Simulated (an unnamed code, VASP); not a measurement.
# LiCl: results and run times by method

The system is a crystal of composition LiCl. A run at the G₀W₀@PBE level (2 atoms, 4×4×4 k mesh) took 39 s in the unnamed code, on 2 threads of an Intel Xeon at 2.5 GHz (Skylake/Cascade Lake).

Cell: 2 atoms, space group Pm-3m, edges of 3.271 Å, angles of 90°, 17.50 Å³ per atom. Single points, computed with the unnamed code. Settings: no spin polarisation.

| Method | Basis | k mesh | Gap (eV) | Pressure (GPa) | Correlation energy (eV/atom) | Wall time | Hardware | Notes |
| --- | --- | --- | --- | --- | --- | --- | --- | --- |
| PBE | PAW, 420 eV | 6×6×6 | 4.42 | 0.3 | – | 0.23 s | 4 threads, Arm Neoverse V2 | also forces and stress |
| r²SCAN | PAW, 500 eV | 6×6×6 | 5.25 | 0.0 | – | 0.86 s | 2 threads, Arm Neoverse V1 | also forces and stress |
| HSE06 | PAW, 420 eV | 4×4×4 | 5.68 | 0.1 | – | 2.8 s | 4 threads, Arm Neoverse V1 | also forces, stress and fields on a grid |
| RPA@PBE | norm-conserving potentials, 1034 eV | 4×4×4 | – | – | −7.243 | 1.7 min | 1 × NVIDIA H100 + 2 threads, AMD EPYC 7R13 (Zen 3) | response to 393 eV, extrapolated |
| G₀W₀@HSE06 | PAW, 420 eV | 4×4×4 | 7.14 | – | – | 48 s | 2 threads, Intel Xeon at 2.5 GHz (Skylake/Cascade Lake) | 131 empty bands; screening to 140 eV; contour deformation |
| G₀W₀@LDA | PAW, 420 eV | 4×4×4 | 6.39 | – | – | 11 s | 2 threads, Intel Xeon at 2.5 GHz (Skylake/Cascade Lake) | 131 empty bands; screening to 140 eV; contour deformation |
| G₀W₀@PBE | PAW, 420 eV | 4×4×4 | 6.63 | – | – | 39 s | 2 threads, Intel Xeon at 2.5 GHz (Skylake/Cascade Lake) | 241 empty bands; screening to 210 eV; contour deformation |

No ratio to PBE is drawn for the higher levels, since the runs differ in hardware and settings. The 7.14 eV of G₀W₀@HSE06 is a quasiparticle gap; its starting point has 5.68 eV.

The cell is the same as above. Single points, computed with VASP 6.6.1. Settings: a 4×4×4 k mesh; no spin polarisation.

| Method | Basis | Gap (eV) | Notes |
| --- | --- | --- | --- |
| PBE | PAW (Cl, Li_sv), 520 eV | 4.42 |  |
| r²SCAN | PAW (Cl, Li_sv), 520 eV | 5.38 |  |
| HSE06 | PAW (Cl, Li_sv), 520 eV | 5.70 |  |
| G₀W₀@PBE | PAW (Cl_GW, Li_GW), 500 eV | 6.72 | 245 bands; screening to 200 eV; PRECFOCK = Fast |

From PBE to HSE06 the gap goes from 4.42 to 5.70 eV. The 6.72 eV of G₀W₀@PBE is a quasiparticle gap; its starting point has 4.40 eV.

Starting cell: 2 atoms, space group Pm-3m, edges of 3.231 Å, angles of 90°, 16.87 Å³ per atom. Relaxation of cell and atoms, run with the unnamed code. Settings: plane waves to 500 eV with PAW; an 8×8×8 k mesh; no spin polarisation. r²SCAN+rVV10 took 4.1 s on 2 threads of an AMD EPYC 7R13 (Zen 3). Result: relaxed volume 17.20 Å³/atom, gap 5.25 eV.

The G₀W₀@PBE (unnamed code) run was launched with `dft run input.yaml --threads 2 --pin off --max-ram 3686MiB --backend cpu --events-out ev --progress --plain --runs-dir out`.

Times are wall-clock times, each measured once on a host shared with other jobs, which makes it rough. Other jobs may have used the GPU too. The times of the unnamed code are those of a development build of December 2026. Gaps are read on the k mesh, which can miss the band edges. Results belong to these settings; their convergence is not shown here.
